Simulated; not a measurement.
# The cost of calculations on C2H8BNSi2

C2H8BNSi2 has 14 atoms, and is taken here as neutral and with spin multiplicity 1. A run at the r²SCAN-D4/def2-SVP level (132 basis functions) took 6.0 s, on 2 threads of an AMD EPYC (Zen 3). Every run below took under ten seconds.

Neighbour distances include: Si–N 1.71 to 1.77 Å, Si–C 1.87 Å, B–Si 1.99 Å, C–C 1.23 Å. Single points, computed with an electronic-structure code. Each run used 2 threads of an AMD EPYC (Zen 3).
- r²SCAN-D4 (def2-SVP, 132 functions; no search from other starts): 6.0 s; energy −739.11667 hartree, HOMO–LUMO gap 4.34 eV
- HF (STO-3G, 46 functions): 0.89 s; energy −728.73343 hartree

No cost ratio is given, since the runs differ in settings.

The r²SCAN-D4/def2-SVP run was launched with `dft run input.yaml --threads 2 --pin off --max-ram 5220MiB --events-out events.jsonl --progress --plain --runs-dir runs`.

Times are wall-clock times, each measured once on a shared host, where other jobs can slow it. The times of the program are those of a development build of December 2026. Unless noted, its times include a search for a lower state from other starts. The results hold for the settings shown, and need not be converged.
